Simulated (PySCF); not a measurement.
# The cost of calculations on C6H10O2

C6H10O2 (SMILES C=C(CCC)C(=O)O) has 18 atoms, and is taken here as neutral and with spin multiplicity 1. An NMR calculation at the PBE0/def2-SVPD level (246 basis functions) finished in 38 s in PySCF, on 1 thread of an Arm Neoverse V1. Every run below took under a minute.

Neighbour distances: C–O 1.21 to 1.34 Å, C–C 1.33 to 1.53 Å, O–H 0.97 Å, C–H 1.08 to 1.09 Å. NMR calculations, computed with PySCF 2.14.0 (with in-house routines). Settings: density fitting. Each one ran with 1 thread of an Arm Neoverse V1.

| Method | Basis | Mean C shielding (ppm) | Mean H shielding (ppm) | HOMO–LUMO gap (eV) | Wall time | Notes |
| --- | --- | --- | --- | --- | --- | --- |
| BLYP | 6-31G* (132 functions) | 107.1 | 29.59 | 4.18 | 28 s |  |
| revPBE | 6-31G* (132 functions) | 110.8 | 29.41 | 4.26 | 14 s | continuum solvent, acetonitrile |
| PBE0 | def2-SVPD (246 functions) | 108.6 | 28.71 | 6.44 | 38 s | continuum solvent, acetone |

No ratio to BLYP/6-31G* is drawn for PBE0/def2-SVPD, since the runs differ in settings.

Times are wall-clock times, each measured once on a host shared with other jobs, which makes it rough. Results belong to these settings; their convergence is not shown here.
